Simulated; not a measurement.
# What r²SCAN and CCSD(T) cost for C4H7NOS

C4H7NOS (SMILES C=C(SC)C(N)=O) has 14 atoms, and is taken here as neutral and with spin multiplicity 1. A run at the CCSD(T)/def2-SVP level (137 basis functions) took 25 s, on 4 threads of an Arm Neoverse V1. Every run below took under a minute.

Neighbour distances include: C–S 1.78 to 1.82 Å, C–O 1.22 Å, C–N 1.36 Å, C–C 1.34 to 1.52 Å. Single points, run with an electronic-structure code. Hardware for each run: 4 threads of an Arm Neoverse V1.
- MP2 (def2-TZVPP, 326 functions; 11 frozen orbitals): 8.7 s; energy −683.77612 hartree, correlation energy −1.26719 hartree
- CCSD(T) (def2-SVP, 137 functions; 11 frozen orbitals): 25 s; energy −683.15265 hartree, correlation energy −1.11072 hartree

No ratio is drawn from the two times, since the runs differ in settings.

Another geometry was used too. Neighbour distances include: C–S 1.78 to 1.82 Å, C–O 1.21 Å, C–N 1.35 Å, C–C 1.33 to 1.50 Å. Single point, run with an electronic-structure code. Settings: def2-SVP (137 functions); no search from other starts. r²SCAN-D4 took 1.8 s on 4 threads of an Arm Neoverse V1. Result: energy −684.27872 hartree.

The CCSD(T)/def2-SVP run was launched with `dft run input.yaml --threads 4 --pin off --max-ram 7830MiB --events-out events.jsonl --progress --plain --runs-dir runs`.

Each time is the wall time of a single run on a shared host, where other jobs can slow it. The times of the program are those of a development build of December 2026. Unless noted, its times include a search for a lower state from other starts. Results belong to these settings; their convergence is not shown here.
